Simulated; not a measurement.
# Mo6H at 2 levels of theory: results, times and hardware

The system is a crystal of composition Mo6H. A run at the r²SCAN level (7 atoms, 10×10×4 k mesh) finished in 46 s, on 1 thread of an Intel Xeon at 2.7 GHz. Every run below took under a minute.

Cell: 7 atoms, space group P-4m2, edges of 3.181, 3.181 and 9.681 Å, angles of 90°, 13.99 Å³ per atom. Single points with forces and stress, computed with an electronic-structure code. Settings: no spin polarisation. Hardware for each run: 1 thread of an Intel Xeon at 2.7 GHz.
- PBE (plane waves to 420 eV with PAW; 6×6×2 mesh): 7.1 s; no gap, pressure 0.1 GPa, largest force 0.136 eV/Å
- r²SCAN (plane waves to 500 eV with PAW; 10×10×4 mesh): 46 s; no gap, pressure −2.5 GPa, largest force 0.052 eV/Å

No ratio is drawn from the two times, since the runs differ in settings.

The r²SCAN run was launched with `dft run input.yaml --threads 1 --pin off --max-ram 2560MiB --backend cpu --events-out ev --progress --plain --runs-dir out`.

Times are wall-clock times, each measured once on a host shared with other jobs, which makes it rough. The program was a development build of December 2026, and later builds may differ in speed. The results hold for the settings shown, and need not be converged.
